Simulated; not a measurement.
# PtBr2: results and run times by method

The system is a crystal of composition PtBr2. A run at the r²SCAN level (6 atoms, 8×6×6 k mesh) needed 2.1 min, on 1 thread of an Intel Xeon at 2.7 GHz.

Starting cell: 6 atoms, space group P2_1, edges of 4.280, 6.567 and 6.556 Å, angles of 90°, 100.8° and 90°, 30.17 Å³ per atom. Relaxation of cell and atoms, run with an electronic-structure code. Settings: plane waves to 420 eV with PAW; an 8×6×6 k mesh; no spin polarisation. PBE took 25 min on 1 thread of an Intel Xeon at 2.7 GHz. Result: relaxed volume 33.84 Å³/atom, gap 0.09 eV.

Another cell: 6 atoms, space group P2_1, edges of 4.717, 6.565 and 6.565 Å, angles of 90°, 93° and 90°, 33.84 Å³ per atom. Single point with forces and stress, computed with an electronic-structure code. Settings: plane waves to 500 eV with PAW; an 8×6×6 k mesh; no spin polarisation. r²SCAN took 2.1 min on 1 thread of an Intel Xeon at 2.7 GHz. Result: gap 0.20 eV, pressure −1.3 GPa, largest force 0.138 eV/Å.

The r²SCAN run was launched with `dft run input.yaml --threads 1 --pin off --max-ram 2560MiB --backend cpu --events-out ev --progress --plain --runs-dir out`.

Each time is the wall time of a single run on a shared host, where other jobs can slow it. The times of the program are those of a development build of December 2026. Gaps are read on the k mesh, which can miss the band edges. Results belong to these settings; their convergence is not shown here.
